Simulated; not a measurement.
# The cost of calculations on Au4

Au4 has 4 atoms, and is taken here as neutral and with spin multiplicity 3, which need not be its ground state. A run at the PBE0-D4/def2-TZVPD level (172 basis functions) finished in 9.0 s, on 4 threads of an Arm Neoverse V2.

Neighbour distances: Au–Au 2.61 to 2.65 Å. Single points, run with an electronic-structure code. Settings: def2-TZVPD (172 functions); unrestricted; no search from other starts; core potential. Each one ran with 4 threads of an Arm Neoverse V2.

| Method | Energy (hartree) | Wall time | Notes |
| --- | --- | --- | --- |
| PBE-D4 | −543.14732 | 14 s | started from an earlier run |
| r²SCAN-D4 | −543.19976 | 27 s | started from an earlier run |
| PBE0-D4 | −542.94305 | 9.0 s |  |

No ratio to PBE-D4 is drawn for r²SCAN-D4 or PBE0-D4, because of different settings or a start from an earlier run.

The PBE0-D4 run was launched with `dft run in.yaml --threads 4 --pin off --events-out ev --progress --plain --max-ram 3916MiB`.

Each time is the wall time of a single run on a shared host, where other jobs can slow it. The program was a development build of December 2026, and later builds may differ in speed. Results belong to these settings; their convergence is not shown here.
